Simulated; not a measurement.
The cost of calculations on Ga2SiH3F

Ga2SiH3F has 7 atoms, and is taken here as neutral and with spin multiplicity 1. A run at the r²SCAN-D4/def2-SVP level (111 basis functions) took 3.3 s, on 2 threads of an AMD EPYC 7R43 (Zen 3). Every run below took under ten seconds.

Neighbour distances: Ga–Ga 2.85 Å, Ga–Si 2.66 Å, Ga–F 1.92 Å, Si–H 1.50 Å. No bond of normal length joins Ga2SiH2F and H, which come within 2.00 Å. Single points, run with an electronic-structure code. Each one ran with 2 threads of an AMD EPYC 7R43 (Zen 3).

Method     Basis                     Energy (hartree)  HOMO–LUMO gap (eV)  Wall time  Notes
r²SCAN-D4  def2-SVP (111 functions)  −4240.04031       1.65                3.3 s      no search from other starts
HF         STO-3G (53 functions)     −4186.87970       –                   5.1 s

No ratio is drawn from the two times, since the runs differ in settings.

The r²SCAN-D4/def2-SVP run was launched with:
    dft run input.yaml --threads 2 --pin off --max-ram 4350MiB --events-out events.jsonl --progress --plain --runs-dir runs

Each time is the wall time of a single run on a shared host, where other jobs can slow it. The times of the program are those of a development build of December 2026. Unless noted, its times include a search for a lower state from other starts. Results belong to these settings; their convergence is not shown here.
